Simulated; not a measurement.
# The cost of calculations on CH4BF2GaN2

CH4BF2GaN2 (SMILES [NH2][Ga]([F])[C]1(F)BN1) has 11 atoms, and is taken here as neutral and with spin multiplicity 1. A run at the CCSD(T)/def2-TZVPP level (290 basis functions) needed 19 s, on one NVIDIA H100 GPU and 2 threads of an AMD EPYC 7R13 (Zen 3). Every run below took under a minute.

Neighbour distances include: Ga–F 1.76 Å, Ga–N 1.80 Å, Ga–C 1.95 Å, C–F 1.41 Å. Single points, computed with an electronic-structure code.

| Method | Basis | Energy (hartree) | Correlation energy (hartree) | HOMO–LUMO gap (eV) | Dipole (D) | Wall time | Hardware | Notes |
| --- | --- | --- | --- | --- | --- | --- | --- | --- |
| BLYP-D4 | def2-TZVPP (290 functions) | −2299.62878 | – | 4.51 | – | 8.0 s | 1 × NVIDIA H100 + 2 threads, AMD EPYC 7R13 (Zen 3) |  |
| revPBE-D4 | def2-TZVPP (290 functions) | −2299.37506 | – | 4.55 | – | 6.5 s | 1 × NVIDIA H100 + 2 threads, AMD EPYC 7R13 (Zen 3) |  |
| B97M-V | def2-TZVPP (290 functions) | −2299.15955 | – | 5.07 | – | 7.0 s | 1 × NVIDIA H100 + 2 threads, AMD EPYC 7R13 (Zen 3) |  |
| r²SCAN-D4 | def2-TZVPP (290 functions) | −2299.42374 | – | 5.09 | 1.16 | 9.0 s | 1 × NVIDIA H100 + 2 threads, AMD EPYC 7R13 (Zen 3) | also forces |
| HSE06-D4 | def2-TZVPP (290 functions) | −2298.95008 | – | 6.02 | – | 8.5 s | 1 × NVIDIA H100 + 2 threads, AMD EPYC 7R13 (Zen 3) |  |
| PBE0-D4 | def2-TZVPP (290 functions) | −2298.96826 | – | 6.81 | – | 6.0 s | 1 × NVIDIA H100 + 2 threads, AMD EPYC 7R13 (Zen 3) |  |
| r²SCANh-D4 | def2-TZVPP (290 functions) | −2299.39200 | – | 5.92 | – | 8.0 s | 1 × NVIDIA H100 + 2 threads, AMD EPYC 7R13 (Zen 3) |  |
| PBE-QIDH | def2-TZVPP (290 functions) | −2298.57311 | – | – | – | 6.5 s | 1 × NVIDIA H100 + 2 threads, AMD EPYC 7R13 (Zen 3) | 15 frozen orbitals |
| MP2 | def2-QZVPP (551 functions) | −2297.89612 | −1.73731 | – | – | 13 s | 1 × NVIDIA H100 + 2 threads, AMD EPYC 7R13 (Zen 3) | 15 frozen orbitals |
| RPA@PBE | def2-TZVPP (290 functions) | −2298.13598 | −2.13339 | – | – | 11 s | 1 × NVIDIA H100 + 2 threads, AMD EPYC 7R13 (Zen 3) | 15 frozen orbitals |
| CCSD(T) | STO-3G (52 functions) | −2268.91649 | −0.36767 | – | – | 3.2 s | 2 threads, AMD EPYC 7R13 (Zen 3) | 15 frozen orbitals |
| CCSD(T) | def2-TZVPP (290 functions) | −2297.56159 | −1.46047 | – | – | 19 s | 1 × NVIDIA H100 + 2 threads, AMD EPYC 7R13 (Zen 3) | 15 frozen orbitals |

No ratio to BLYP-D4/def2-TZVPP is drawn for the higher levels, because of different hardware or settings or a GPU on a shared host.

The CCSD(T)/def2-TZVPP run was launched with `dft run in.yaml --threads 2 --pin off --events-out ev --progress --plain --max-ram 32768MiB --backend cuda --devices 0, --max-vram 18GiB`.

Times are wall-clock times, each measured once on a host shared with other jobs, which makes it rough. Other jobs may have used the GPU too. The program was a development build of December 2026, and later builds may differ in speed. Unless noted, its times include a search for a lower state from other starts. The results hold for the settings shown, and need not be converged.
